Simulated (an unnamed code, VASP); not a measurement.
BSi16O32 at 3 levels of theory: results, times and hardware

The system is a supercell of composition BSi16O32 with a charge of +2 per cell. A run at the HSE06 level (49 atoms, 1×1×1 k mesh) finished in 21 min in VASP, on one NVIDIA H100 GPU and 4 MPI ranks on an AMD EPYC 7R13 (Zen 3).

Cell: 49 atoms, edges of 10.098 Å, angles of 119.6°, 119.6° and 90.7°, 14.95 Å³ per atom. Single points with forces, stress and populations, computed with VASP 6.6.1. Settings: a 1×1×1 k mesh; spin-polarised; total moment held.

Method  Basis                   Largest force (eV/Å)  Net moment (μB)  Wall time  Hardware                                              Notes
PBE     PAW (B, O, Si), 520 eV  0.141                 1.00             6.4 min    1 MPI rank, AMD EPYC 9R14 (Zen 4)
r²SCAN  PAW (B, O, Si), 580 eV  0.342                 1.00             20 min     1 MPI rank, AMD EPYC (Zen 5)
HSE06   PAW (B, O, Si), 520 eV  0.421                 1.00             21 min     1 × NVIDIA H100 + 4 MPI ranks, AMD EPYC 7R13 (Zen 3)  PRECFOCK = Fast; also field gradients

No ratio to PBE is drawn for r²SCAN or HSE06, since the runs differ in hardware and settings. The times of r²SCAN and HSE06 include a first step with PBE, which took 6.6 min and 4.6 min. A busy host probably lengthened the run of HSE06.

The cell is the same as above. Single points with forces, computed with the unnamed code. Settings: a 1×1×1 k mesh; spin-polarised; total moment held. Each run used 8 threads of an Arm Neoverse V2.

Method  Basis                         Gap (eV)  Largest force (eV/Å)  Net moment (μB)  Notes
PBE     PAW (an earlier set), 420 eV  2.53      0.023                 1.00             started from an earlier run
r²SCAN  PAW (an earlier set), 500 eV  3.58      0.340                 1.00
HSE06   PAW (an earlier set), 420 eV  4.27      0.514                 1.00             started from an earlier run; also populations, field gradients and analysis of states

No ratio to PBE is drawn for r²SCAN or HSE06, since the runs differ in settings. The gap is 1.74 eV wider with HSE06 than with PBE.

Each step of the HSE06 (VASP) run was launched with:
    mpirun -np 4 vasp_std > vasp.out

Each time is the wall time of a single run on a shared host, where other jobs can slow it. Other jobs may have used the GPU too. Gaps lie between the cell's highest filled and lowest empty level on the k mesh. The 1×1×1 mesh is coarse, and a denser one would cost more. Results belong to these settings; their convergence is not shown here.
